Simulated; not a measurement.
# Timings for Si2H2OF2: r²SCAN and PBE0

Si2H2OF2 (SMILES F[Si]O[SiH2]F) has 7 atoms, and is taken here as neutral and with spin multiplicity 3, which need not be its ground state. A run at the PBE0/def2-TZVPD level (224 basis functions) finished in 17 s, on 1 thread of an AMD EPYC 7R43 (Zen 3).

Neighbour distances: Si–F 1.63 to 1.66 Å, Si–O 1.68 Å, Si–H 1.49 Å. Single point, computed with an electronic-structure code. Settings: def2-TZVPD (224 functions); unrestricted. PBE0 took 17 s on 1 thread of an AMD EPYC 7R43 (Zen 3). Result: energy −854.80487 hartree.

Another geometry was used too. Neighbour distances: Si–F 1.60 to 1.64 Å, Si–O 1.61 Å, Si–H 1.45 Å. Single point, run with an electronic-structure code. Settings: def2-SVP (88 functions); unrestricted; no search from other starts. r²SCAN-D4 took 4.5 s on 1 thread of an AMD EPYC 7R43 (Zen 3). Result: energy −854.58012 hartree.

The PBE0/def2-TZVPD run was launched with `dft run input.yaml --threads 1 --pin off --max-ram 2610MiB --events-out events.jsonl --progress --plain --runs-dir runs`.

Each time is the wall time of a single run on a shared host, where other jobs can slow it. The program was a development build of December 2026, and later builds may differ in speed. Unless noted, its times include a search for a lower state from other starts. Results belong to these settings; their convergence is not shown here.
